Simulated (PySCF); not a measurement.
# What PW91 and PBE0 cost for C5H4FO3P

C5H4FO3P (SMILES COC(=O)c1ocpc1F) has 14 atoms, and is taken here as neutral and with spin multiplicity 1. A TDDFT calculation at the PBE0/def2-SVPD level (248 basis functions) finished in 54 s in PySCF, on 1 thread of an Arm Neoverse V2.

Neighbour distances include: C–P 1.72 to 1.77 Å, C–F 1.33 Å, C–O 1.20 to 1.42 Å, C–C 1.38 to 1.48 Å. TDDFT calculations with polarisability, run with PySCF 2.14.0 (with in-house routines). Settings: density fitting.

| Method | Basis | Lowest singlet excitation (eV) | HOMO–LUMO gap (eV) | Wall time | Hardware | Notes |
| --- | --- | --- | --- | --- | --- | --- |
| PW91 | def2-SVPD (248 functions) | 4.25 | 3.88 | 67 s | 1 thread, Arm Neoverse V1 | 3 singlets and 2 triplets; Tamm–Dancoff |
| LC-ωPBE | pcSseg-1 (197 functions) | 5.49 | 10.49 | 62 s | 1 thread, Arm Neoverse V1 | 6 singlets |
| PBE0 | def2-SVPD (248 functions) | 5.02 | 5.73 | 54 s | 1 thread, Arm Neoverse V2 | 6 singlets and 2 triplets |

No ratio to PW91/def2-SVPD is drawn for LC-ωPBE/pcSseg-1 or PBE0/def2-SVPD, since the runs differ in hardware or settings.

Each time is the wall time of a single run on a shared host, where other jobs can slow it. Results belong to these settings; their convergence is not shown here.
